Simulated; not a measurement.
# The cost of calculations on AlH2SF

AlH2SF (SMILES [F][AlH][SH]) has 5 atoms, and is taken here as neutral and with spin multiplicity 3, which need not be its ground state. A run at the full CI/STO-3G level (25 basis functions) needed 31 s, on 1 thread of an AMD EPYC 9R45 (Zen 5). Every run below took under five minutes.

Neighbour distances: Al–S 2.17 Å, Al–F 1.65 Å, S–H 1.35 Å, Al–H 1.57 Å. Single points, run with an electronic-structure code. Settings: STO-3G (25 functions); unrestricted. Each one ran with 1 thread of an AMD EPYC 9R45 (Zen 5).

| Method | Energy (hartree) | Correlation energy (hartree) | Wall time | Notes |
| --- | --- | --- | --- | --- |
| PBE | −732.25644 | – | 2.5 s |  |
| SVWN5 | −729.53587 | – | 1.6 s |  |
| r²SCAN | −732.61851 | – | 5.7 s |  |
| HF | −731.18765 | – | 0.32 s |  |
| HSE06 | −732.33742 | – | 2.5 s |  |
| PBE0 | −732.35297 | – | 2.0 s |  |
| ωB97M-V | −732.70656 | – | 18 s |  |
| B2PLYP | −732.25487 | – | 2.3 s | 11 frozen orbitals |
| MP2 | −731.24052 | −0.05288 | 0.34 s | 11 frozen orbitals |
| RPA@PBE | −731.37903 | −0.25550 | 3.3 s | 11 frozen orbitals |
| CCSD(T) | −731.26841 | −0.08076 | 0.46 s | 11 frozen orbitals |
| CCSDT | −731.26929 | −0.08164 | 1.5 s | 11 frozen orbitals |
| CCSDT(Q) | −731.26949 | −0.08184 | 1.7 s | 11 frozen orbitals |
| CCSDTQ | −731.26934 | −0.08169 | 97 s | 11 frozen orbitals |
| full CI | −731.26931 | – | 31 s | 11 frozen orbitals |

No ratio to PBE is drawn for the higher levels, because of different settings or searches for a lower state. CCSDTQ lies 0.93 millihartree below CCSD(T).

The full CI run was launched with `dft run input.yaml --threads 1 --pin off --max-ram 2610MiB --events-out events.jsonl --progress --plain --runs-dir runs`.

Times are wall-clock times, each measured once on a shared host, where other jobs can slow it. The times of the program are those of a development build of December 2026. Unless noted, its times include a search for a lower state from other starts. The results hold for the settings shown, and need not be converged.
